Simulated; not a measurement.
# The cost of calculations on CH7AlOSi

CH7AlOSi has 11 atoms, and is taken here with a charge of +1 and with spin multiplicity 2. A run at the LC-ωPBE/def2-TZVPD level (226 basis functions) finished in 31 s, on 2 threads of an Intel Xeon Platinum 8488C (Sapphire Rapids). Every run below took under a minute.

Neighbour distances include: Al–Si 2.45 Å, Al–O 1.70 Å, Si–C 1.88 Å, Si–H 1.50 Å. Single point, computed with an electronic-structure code. Settings: ANO-RCC-VTZP (226 functions); unrestricted. r²SCAN+rVV10 took 24 s on 2 threads of an Intel Xeon Platinum 8488C (Sapphire Rapids). Result: energy −650.18343 hartree.

Another geometry was used too. Neighbour distances include: Al–Si 2.25 Å, Al–O 1.57 Å, Si–C 1.73 Å, Si–H 1.38 Å. The geometry need not be a minimum. Single point with forces, computed with an electronic-structure code. Settings: def2-TZVPD (226 functions); restricted open-shell. LC-ωPBE took 31 s on 2 threads of an Intel Xeon Platinum 8488C (Sapphire Rapids). Result: energy −648.92700 hartree.

The LC-ωPBE/def2-TZVPD run was launched with `dft run in.yaml --threads 2 --pin off --events-out ev --progress --plain --max-ram 4352MiB`.

Times are wall-clock times, each measured once on a host shared with other jobs, which makes it rough. The program was a development build of December 2026, and later builds may differ in speed. Unless noted, its times include a search for a lower state from other starts. The results hold for the settings shown, and need not be converged.
